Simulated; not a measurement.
# RhInO3: results and run times by method

The system is a crystal of composition RhInO3. A run at the r²SCAN level (20 atoms, 4×3×4 k mesh) needed 96 s, on 1 thread of an Arm Neoverse V2. Every run below took under five minutes.

Cell: 20 atoms, space group Pnma, edges of 5.499, 7.866 and 5.341 Å, angles of 90°, 11.55 Å³ per atom. Single points with forces, stress, populations, fields on a grid and field gradients, computed with an electronic-structure code. Settings: a 4×3×4 k mesh; no spin polarisation. Each one ran with 1 thread of an Arm Neoverse V2.

| Method | Basis | Gap (eV) | Pressure (GPa) | Largest force (eV/Å) | Wall time |
| --- | --- | --- | --- | --- | --- |
| PBE | PAW, 420 eV | 0.26 | −2.4 | 0.124 | 46 s |
| r²SCAN | PAW, 500 eV | 0.76 | −9.0 | 0.096 | 96 s |

No ratio is drawn from the two times, since the runs differ in settings.

The r²SCAN run was launched with `dft run input.yaml --threads 1 --pin off --max-ram 2560MiB --backend cpu --events-out ev --progress --plain --runs-dir out`.

Times are wall-clock times, each measured once on a host shared with other jobs, which makes it rough. The times of the program are those of a development build of December 2026. Gaps are read on the k mesh, which can miss the band edges. Results belong to these settings; their convergence is not shown here.
